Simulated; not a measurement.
# Timings for B2H2F: HF and r²SCAN

B2H2F (SMILES [B][BH2-]F) has 5 atoms, and is taken here with a charge of −1 and with spin multiplicity 1. A run at the r²SCAN-D4/def2-SVPD level (79 basis functions) needed 0.86 s, on 2 threads of an Arm Neoverse V1. Every run below took under ten seconds.

Neighbour distances: B–F 1.50 Å, B–B 1.66 Å, B–H 1.27 Å. Single points, computed with an electronic-structure code. Hardware for each run: 2 threads of an Arm Neoverse V1.

| Method | Basis | Energy (hartree) | Wall time | Notes |
| --- | --- | --- | --- | --- |
| r²SCAN-D4 | def2-SVPD (79 functions) | −150.48114 | 0.86 s | no search from other starts |
| HF | STO-3G (17 functions) | −147.64849 | 0.06 s |  |

No ratio is drawn from the two times, since the runs differ in settings.

The r²SCAN-D4/def2-SVPD run was launched with `dft run input.yaml --threads 2 --pin off --max-ram 4350MiB --events-out events.jsonl --progress --plain --runs-dir runs`.

Times are wall-clock times, each measured once on a shared host, where other jobs can slow it. The program was a development build of December 2026, and later builds may differ in speed. Unless noted, its times include a search for a lower state from other starts. The results hold for the settings shown, and need not be converged.
